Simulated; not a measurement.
How long does CCSD(T) take for B4?

B4 has 4 atoms, and is taken here with a charge of +1 and with spin multiplicity 4, which need not be its ground state. A run at the CCSD(T)/def2-TZVPP level (124 basis functions) took 4.0 s, on 4 threads of an Arm Neoverse V1, building on an earlier run. Every run below took under ten seconds.

Neighbour distances: B–B 1.66 Å. Single points, run with an electronic-structure code. Settings: unrestricted; no search from other starts. Hardware for each run: 4 threads of an Arm Neoverse V1.

Method        Basis                       Energy (hartree)  Correlation energy (hartree)  Wall time  Notes
PBE-D4        def2-TZVP (124 functions)   −98.60559         –                             1.9 s      started from an earlier run
r²SCAN-D4     def2-TZVP (124 functions)   −98.70118         –                             3.9 s      started from an earlier run
HF            STO-3G (20 functions)       −96.86321         –                             0.15 s
CAM-B3LYP-D4  def2-TZVP (124 functions)   −98.66211         –                             2.4 s      started from an earlier run
LC-ωPBE       def2-TZVP (124 functions)   −98.62029         –                             2.4 s      started from an earlier run
r²SCANh-D4    def2-TZVP (124 functions)   −98.69550         –                             4.0 s      started from an earlier run
B2PLYP        def2-TZVP (124 functions)   −98.64644         –                             1.7 s      4 frozen orbitals; started from an earlier run
MP2           def2-TZVP (124 functions)   −98.40914         −0.26938                      0.65 s     4 frozen orbitals; started from an earlier run
RPA@PBE       def2-TZVP (124 functions)   −98.65294         −0.54442                      1.4 s      4 frozen orbitals; started from an earlier run
CCSD(T)       def2-TZVPP (124 functions)  −98.46927         −0.32951                      4.0 s      4 frozen orbitals; started from an earlier run

No ratio to PBE-D4/def2-TZVP is drawn for the higher levels, because of different settings or a start from an earlier run. ⟨S²⟩ of the unrestricted determinant reaches 3.93, against 3.75 for a pure spin state.

The CCSD(T)/def2-TZVPP run was launched with:
    dft run in.yaml --threads 4 --pin off --events-out ev --progress --plain --max-ram 3916MiB

Times are wall-clock times, each measured once on a host shared with other jobs, which makes it rough. The program was a development build of December 2026, and later builds may differ in speed. Results belong to these settings; their convergence is not shown here.
